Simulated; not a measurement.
# Ga2P3 at 3 levels of theory: results, times and hardware

Ga2P3 has 5 atoms, and is taken here with a charge of −1 and with spin multiplicity 1. A run at the PBE0-D4/def2-TZVPD level (237 basis functions) took 11 s, on 4 threads of an Arm Neoverse N1. Every run below took under a minute.

Neighbour distances: Ga–P 2.55 Å, P–P 2.19 to 2.36 Å. Single points, run with an electronic-structure code. Settings: def2-TZVPD (237 functions); no search from other starts. Each run used 4 threads of an Arm Neoverse N1.

| Method | Energy (hartree) | HOMO–LUMO gap (eV) | Wall time | Notes |
| --- | --- | --- | --- | --- |
| PBE-D4 | −4872.93517 | 1.83 | 5.5 s | started from an earlier run |
| r²SCAN-D4 | −4873.85975 | 2.17 | 15 s | started from an earlier run |
| PBE0-D4 | −4873.07720 | 3.14 | 11 s |  |

No ratio to PBE-D4 is drawn for r²SCAN-D4 or PBE0-D4, because of different settings or a start from an earlier run.

The PBE0-D4 run was launched with `dft run in.yaml --threads 4 --pin off --events-out ev --progress --plain --max-ram 4787MiB`.

Times are wall-clock times, each measured once on a shared host, where other jobs can slow it. The program was a development build of December 2026, and later builds may differ in speed. Results belong to these settings; their convergence is not shown here.
